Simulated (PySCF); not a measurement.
# How long does PBE0 take for C8H6O?

C8H6O (SMILES c1ccc2cocc2c1) has 15 atoms, and is taken here as neutral and with spin multiplicity 1. An NMR calculation at the PBE0/pcSseg-1 level (183 basis functions) needed 37 s in PySCF, on 1 thread of an Arm Neoverse N1.

Neighbour distances: C–O 1.34 Å, C–C 1.36 to 1.44 Å, C–H 1.07 to 1.08 Å. NMR calculations, computed with PySCF 2.14.0 (with in-house routines). Settings: density fitting. Each run used 1 thread of an Arm Neoverse N1.
- HCTH407 (6-31++G**, 198 functions; continuum solvent, dichloromethane; also field gradients and a triplet excitation): 43 s; mean C shielding 76.6 ppm, mean H shielding 23.88 ppm, HOMO–LUMO gap 2.80 eV
- PBE0 (pcSseg-1, 183 functions): 37 s; mean C shielding 56.0 ppm, mean H shielding 23.95 ppm, HOMO–LUMO gap 4.46 eV
- mPW1PW91 (pcSseg-1, 183 functions; also field gradients and a triplet excitation): 44 s; mean C shielding 55.1 ppm, mean H shielding 24.02 ppm, HOMO–LUMO gap 4.46 eV

No ratio to HCTH407/6-31++G** is drawn for PBE0/pcSseg-1 or mPW1PW91/pcSseg-1, since the runs differ in settings.

Times are wall-clock times, each measured once on a host shared with other jobs, which makes it rough. The results hold for the settings shown, and need not be converged.
